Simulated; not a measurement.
# How long does HSE06 take for BiP?

The system is a crystal of composition BiP. A run at the HSE06 level (4 atoms, 6×6×4 k mesh) took 78 s, on 2 threads of an Arm Neoverse V2.

Cell: 4 atoms, space group P6_3mc, edges of 4.905, 4.905 and 6.174 Å, angles of 90°, 90° and 120°, 32.16 Å³ per atom. Single points with forces, stress, populations and fields on a grid, computed with an electronic-structure code. Settings: no spin polarisation. Each one ran with 2 threads of an Arm Neoverse V2.
- PBE (plane waves to 420 eV with PAW; 8×8×6 mesh; also bands on a path, DOS and Bader charges): 50 s; gap 0.19 eV, pressure 0.0 GPa, largest force 0.000 eV/Å
- r²SCAN (plane waves to 500 eV with PAW; 8×8×6 mesh): 14 s; gap 0.21 eV, pressure −0.9 GPa, largest force 0.107 eV/Å
- HSE06 (plane waves to 420 eV with PAW; 6×6×4 mesh): 78 s; gap 0.63 eV, pressure −1.4 GPa, largest force 0.114 eV/Å

No ratio to PBE is drawn for r²SCAN or HSE06, since the runs differ in settings.

The HSE06 run was launched with `dft run input.yaml --threads 2 --pin off --max-ram 2662MiB --backend cpu --events-out ev --progress --plain --runs-dir out`.

Each time is the wall time of a single run on a shared host, where other jobs can slow it. The times of the program are those of a development build of December 2026. Gaps are read on the k mesh, which can miss the band edges. Results belong to these settings; their convergence is not shown here.
